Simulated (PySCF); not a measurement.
How long does LC-ωPBE take for C9H16N?

C9H16N (SMILES CC#[N+]C1(C)CCCCC1) has 26 atoms, and is taken here with a charge of +1 and with spin multiplicity 1. A run at the LC-ωPBE/6-311+G** level (316 basis functions) finished in 92 s in PySCF, on 1 thread of an AMD EPYC 7R43 (Zen 3). Every run below took under five minutes.

Neighbour distances: C–N 1.15 to 1.45 Å, C–C 1.44 to 1.54 Å, C–H 1.10 to 1.11 Å. Single points, run with PySCF 2.14.0 (with in-house routines). Settings: density fitting. Hardware for each run: 1 thread of an AMD EPYC 7R43 (Zen 3).

Method        Basis                        Energy (hartree)  HOMO–LUMO gap (eV)  Wall time
LC-ωPBE       6-311+G** (316 functions)    −406.93715        12.19               92 s
ωB97X-D3(BJ)  ma-def2-SVP (260 functions)  −407.03847        11.76               30 s

No ratio is drawn from the two times, since the runs differ in settings.

Times are wall-clock times, each measured once on a host shared with other jobs, which makes it rough. Results belong to these settings; their convergence is not shown here.
